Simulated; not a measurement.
What r²SCAN and CCSD(T) cost for CH4NNaSi

CH4NNaSi has 8 atoms, and is taken here as neutral and with spin multiplicity 1. A run at the CCSD(T)/def2-TZVP level (155 basis functions) finished in 31 s, on 2 threads of an Arm Neoverse V1.

Neighbour distances include: Na–Si 2.64 Å, Si–N 1.65 Å, Na–N 2.25 Å, C–N 1.44 Å. Single points, computed with an electronic-structure code. Each run used 2 threads of an Arm Neoverse V1.

Method     Basis                    Energy (hartree)  Wall time  Notes
r²SCAN-D4  def2-SVP (81 functions)  −546.69097        1.8 s      no search from other starts
HF         STO-3G (32 functions)    −538.84974        0.12 s

No cost ratio is given, since the runs differ in settings.

Another geometry was used too. Neighbour distances include: Na–Si 2.71 Å, Si–N 1.68 Å, Na–N 2.20 Å, C–N 1.44 Å. Single point, run with an electronic-structure code. Settings: def2-TZVP (155 functions). CCSD(T) (8 frozen orbitals) took 31 s on 2 threads of an Arm Neoverse V1. Result: energy −546.17499 hartree, correlation energy −0.72601 hartree.

The CCSD(T)/def2-TZVP run was launched with:
    dft run input.yaml --threads 2 --pin off --max-ram 4350MiB --events-out events.jsonl --progress --plain --runs-dir runs

Times are wall-clock times, each measured once on a shared host, where other jobs can slow it. The times of the program are those of a development build of December 2026. Unless noted, its times include a search for a lower state from other starts. Results belong to these settings; their convergence is not shown here.
